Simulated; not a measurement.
# What PBE and r²SCAN cost for W3Mo

The system is a crystal of composition W3Mo. A run at the r²SCAN level (4 atoms, 10×10×10 k mesh) took 15 s, on 1 thread of an Arm Neoverse V1.

Cell: 4 atoms, space group Fm-3m, edges of 4.494 Å, angles of 60°, 16.04 Å³ per atom. Single points with forces and stress, computed with an electronic-structure code. Settings: no spin polarisation. Hardware for each run: 1 thread of an Arm Neoverse V1.

| Method | Basis | k mesh | Gap (eV) | Pressure (GPa) | Wall time |
| --- | --- | --- | --- | --- | --- |
| PBE | PAW, 420 eV | 6×6×6 | none | 0.4 | 2.1 s |
| r²SCAN | PAW, 500 eV | 10×10×10 | none | −4.0 | 15 s |

No ratio is drawn from the two times, since the runs differ in settings.

The r²SCAN run was launched with `dft run input.yaml --threads 1 --pin off --max-ram 2560MiB --backend cpu --events-out ev --progress --plain --runs-dir out`.

Each time is the wall time of a single run on a host shared with other jobs, which makes it rough. The program was a development build of December 2026, and later builds may differ in speed. The results hold for the settings shown, and need not be converged.
